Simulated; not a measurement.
What PBE and CCSD(T) cost for CH7BOSi2

CH7BOSi2 (SMILES OCB1[SiH2][SiH2]1) has 12 atoms, and is taken here as neutral and with spin multiplicity 1. A run at the CCSD(T)/def2-TZVPP level (275 basis functions) needed 91 s, on 4 threads of an Intel Xeon Platinum 8488C (Sapphire Rapids).

Neighbour distances include: Si–Si 2.50 Å, B–Si 1.91 Å, C–O 1.42 Å, B–C 1.56 Å. Single points, computed with an electronic-structure code. Hardware for each run: 4 threads of an Intel Xeon Platinum 8488C (Sapphire Rapids).

Method     Basis                       Energy (hartree)  Correlation energy (hartree)  HOMO–LUMO gap (eV)  Dipole (D)  Wall time  Notes
PBE-D4     def2-TZVPP (275 functions)  −720.89968        –                             3.17                1.51        3.1 s      also forces
r²SCAN-D4  def2-TZVPP (275 functions)  −721.23533        –                             3.50                1.56        3.1 s      also forces
B3LYP-D4   def2-TZVPP (275 functions)  −721.42984        –                             4.53                1.71        3.9 s      also forces
PBE0-D4    def2-TZVPP (275 functions)  −720.96459        –                             4.87                –           2.5 s
ωB97X-V    def2-TZVPP (275 functions)  −721.22545        –                             8.99                –           5.5 s
B2PLYP     def2-TZVPP (275 functions)  −721.00204        –                             –                   –           4.6 s      13 frozen orbitals
MP2        def2-QZVPP (521 functions)  −720.16728        −0.81622                      –                   –           20 s       13 frozen orbitals
CCSD(T)    def2-TZVPP (275 functions)  −720.17938        −0.85198                      –                   –           91 s       13 frozen orbitals

With matching settings and hardware, r²SCAN-D4/def2-TZVPP took about as long as PBE-D4/def2-TZVPP, and B3LYP-D4/def2-TZVPP about 1.3 times as long. No ratio to PBE-D4/def2-TZVPP is drawn for the other higher levels, since the runs differ in settings.

The CCSD(T)/def2-TZVPP run was launched with:
    dft run in.yaml --threads 4 --pin off --events-out ev --progress --plain --max-ram 10444MiB

Each time is the wall time of a single run on a shared host, where other jobs can slow it. The times of the program are those of a development build of December 2026. Unless noted, its times include a search for a lower state from other starts. Results belong to these settings; their convergence is not shown here.
